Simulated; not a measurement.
What PBE and PBE0 cost for Al4

Al4 has 4 atoms, and is taken here with a charge of −1 and with spin multiplicity 2. A run at the PBE0-D4/def2-TZVPD level (172 basis functions) took 16 s, on 4 threads of an Arm Neoverse N1, building on an earlier run. Every run below took under a minute.

Neighbour distances: Al–Al 2.59 to 2.64 Å. Single points, computed with an electronic-structure code. Settings: def2-TZVPD (172 functions); unrestricted; no search from other starts; started from an earlier run. Hardware for each run: 4 threads of an Arm Neoverse N1.

Method     Energy (hartree)  Wall time  Notes
PBE-D4     −969.21983        7.5 s      also forces
B97M-V     −969.49681        49 s
r²SCAN-D4  −969.63570        27 s
HF         −967.65540        9.5 s
PBE0-D4    −969.29456        16 s

No ratio to PBE-D4 is drawn for B97M-V, r²SCAN-D4 or PBE0-D4, since the runs differ in settings. ⟨S²⟩ of the unrestricted determinant reaches 2.33, against 0.75 for a pure spin state.

The PBE0-D4 run was launched with:
    dft run in.yaml --threads 4 --pin off --events-out ev --progress --plain --max-ram 3916MiB

Each time is the wall time of a single run on a shared host, where other jobs can slow it. The times of the program are those of a development build of December 2026. The results hold for the settings shown, and need not be converged.
